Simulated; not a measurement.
# C2H2OSi at 3 levels of theory: results, times and hardware

C2H2OSi has 6 atoms, and is taken here with a charge of −1 and with spin multiplicity 2. A run at the CCSD(T)/def2-SVPD level (103 basis functions) finished in 12 s, on 2 threads of an Intel Xeon 6975P-C (Granite Rapids). Every run below took under a minute.

Neighbour distances include: Si–O 1.89 Å, Si–C 1.90 to 2.30 Å, C–O 1.36 Å, C–C 1.37 Å. Single points, run with an electronic-structure code. Settings: unrestricted. Each one ran with 2 threads of an Intel Xeon 6975P-C (Granite Rapids).

| Method | Basis | Energy (hartree) | Correlation energy (hartree) | Wall time | Notes |
| --- | --- | --- | --- | --- | --- |
| MP2 | def2-TZVPPD (196 functions) | −441.36051 | −0.65032 | 3.3 s | 8 frozen orbitals |
| CCSD(T) | def2-SVPD (103 functions) | −441.03964 | −0.60237 | 12 s | 8 frozen orbitals |

No cost ratio is given, since the runs differ in settings. ⟨S²⟩ of the unrestricted determinant reaches 0.93, against 0.75 for a pure spin state.

Another geometry was used too. Neighbour distances include: Si–O 1.94 Å, Si–C 1.88 to 2.33 Å, C–O 1.35 Å, C–C 1.34 Å. Single point, run with an electronic-structure code. Settings: def2-SVPD (103 functions); unrestricted; no search from other starts. r²SCAN-D4 took 1.5 s on 2 threads of an Intel Xeon 6975P-C (Granite Rapids). Result: energy −441.79049 hartree.

The highest filled level lies above zero in at least one run, where the extra charge is then held only by the finite basis.

The CCSD(T)/def2-SVPD run was launched with `dft run input.yaml --threads 2 --pin off --max-ram 4350MiB --events-out events.jsonl --progress --plain --runs-dir runs`.

Times are wall-clock times, each measured once on a host shared with other jobs, which makes it rough. The program was a development build of December 2026, and later builds may differ in speed. Unless noted, its times include a search for a lower state from other starts. The results hold for the settings shown, and need not be converged.
